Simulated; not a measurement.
# AlGeN2H2F at 4 levels of theory: results, times and hardware

AlGeN2H2F (SMILES [F][Al-]12[NH][Ge]1=[NH+]2) has 7 atoms, and is taken here as neutral and with spin multiplicity 1. A run at the CCSD(T)/def2-SVP level (102 basis functions) needed 7.2 s, on 2 threads of an Intel Xeon Platinum 8375C (Ice Lake). Every run below took under ten seconds.

Neighbour distances include: Al–Ge 2.65 Å, Ge–N 1.88 Å, Al–F 1.66 Å, Al–N 1.78 Å. Single points, run with an electronic-structure code. Hardware for each run: 2 threads of an Intel Xeon Platinum 8375C (Ice Lake).

| Method | Basis | Energy (hartree) | Correlation energy (hartree) | HOMO–LUMO gap (eV) | Dipole (D) | Wall time | Notes |
| --- | --- | --- | --- | --- | --- | --- | --- |
| PBE0 | def2-TZVPD (229 functions) | −2529.65960 | – | 5.53 | 1.17 | 7.5 s | also forces |
| MP2 | def2-TZVPP (211 functions) | −2528.02618 | −0.96785 | – | – | 5.4 s | 17 frozen orbitals |
| CCSD(T) | def2-SVP (102 functions) | −2527.25951 | −0.81968 | – | – | 7.2 s | 17 frozen orbitals |

No ratio to PBE0/def2-TZVPD is drawn for MP2/def2-TZVPP or CCSD(T)/def2-SVP, since the runs differ in settings.

Another geometry was used too. Neighbour distances include: Al–Ge 2.66 Å, Ge–N 1.87 Å, Al–F 1.65 Å, Al–N 1.80 Å. Single point, run with an electronic-structure code. Settings: def2-SVP (102 functions); no search from other starts. r²SCAN-D4 took 1.7 s on 2 threads of an Intel Xeon Platinum 8375C (Ice Lake). Result: energy −2529.51488 hartree, HOMO–LUMO gap 3.82 eV.

The CCSD(T)/def2-SVP run was launched with `dft run input.yaml --threads 2 --pin off --max-ram 4350MiB --events-out events.jsonl --progress --plain --runs-dir runs`.

Times are wall-clock times, each measured once on a host shared with other jobs, which makes it rough. The times of the program are those of a development build of December 2026. Unless noted, its times include a search for a lower state from other starts. The results hold for the settings shown, and need not be converged.
